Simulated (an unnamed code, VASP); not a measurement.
# BeSnBr6: results and run times by method

The system is a crystal of composition BeSnBr6. A relaxation of cell and atoms at the r²SCAN+rVV10 level (8 atoms, 6×6×2 k mesh) finished in 2.4 h in VASP, with 1 MPI rank on an Intel Xeon.

Starting cell: 8 atoms, space group P4/mmm, edges of 4.155, 4.155 and 11.776 Å, angles of 90°, 25.42 Å³ per atom. Relaxation of cell and atoms, computed with VASP 6.6.1. Settings: plane waves to 660 eV with PAW (Be, Br, Sn_d); a 6×6×2 k mesh; no spin polarisation. r²SCAN+rVV10 took 2.4 h with 1 MPI rank on an Intel Xeon. Result: relaxed volume 26.65 Å³/atom, no gap.

The time of r²SCAN+rVV10 includes a first relaxation with PBE, which took 59 min.

Starting cell: 8 atoms, space group P4/mmm, edges of 4.869, 4.869 and 10.840 Å, angles of 90°, 32.12 Å³ per atom. Relaxation of cell and atoms, run with the unnamed code. Settings: plane waves to 420 eV with PAW; a 4×4×2 k mesh; no spin polarisation; PBEsol. Result: relaxed volume 25.42 Å³/atom, no gap.

Each step of the r²SCAN+rVV10 run was launched with `mpirun -np 1 vasp_std > vasp.out`.

Each time is the wall time of a single run on a shared host, where other jobs can slow it. Results belong to these settings; their convergence is not shown here.
